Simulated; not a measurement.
What HF and r²SCAN cost for GaBNH3F

GaBNH3F (SMILES [BH2-]=[N][GaH][F]) has 7 atoms, and is taken here with a charge of −1 and with spin multiplicity 1. A run at the r²SCAN-D4/def2-SVPD level (125 basis functions) took 1.1 s, on 2 threads of an Intel Xeon 6975P-C (Granite Rapids). Every run below took under ten seconds.

Neighbour distances include: Ga–F 1.81 Å, Ga–N 1.81 Å, B–N 1.38 Å, Ga–H 1.65 Å. Single points, run with an electronic-structure code. Each one ran with 2 threads of an Intel Xeon 6975P-C (Granite Rapids).

Method     Basis                      Energy (hartree)  HOMO–LUMO gap (eV)  Wall time  Notes
r²SCAN-D4  def2-SVPD (125 functions)  −2105.72762       3.03                1.1 s      no search from other starts
HF         STO-3G (36 functions)      −2078.65736       –                   0.14 s

No cost ratio is given, since the runs differ in settings. The highest filled level lies above zero in at least one run, where the extra charge is then held only by the finite basis.

The r²SCAN-D4/def2-SVPD run was launched with:
    dft run input.yaml --threads 2 --pin off --max-ram 4350MiB --events-out events.jsonl --progress --plain --runs-dir runs

Times are wall-clock times, each measured once on a host shared with other jobs, which makes it rough. The times of the program are those of a development build of December 2026. Unless noted, its times include a search for a lower state from other starts. The results hold for the settings shown, and need not be converged.
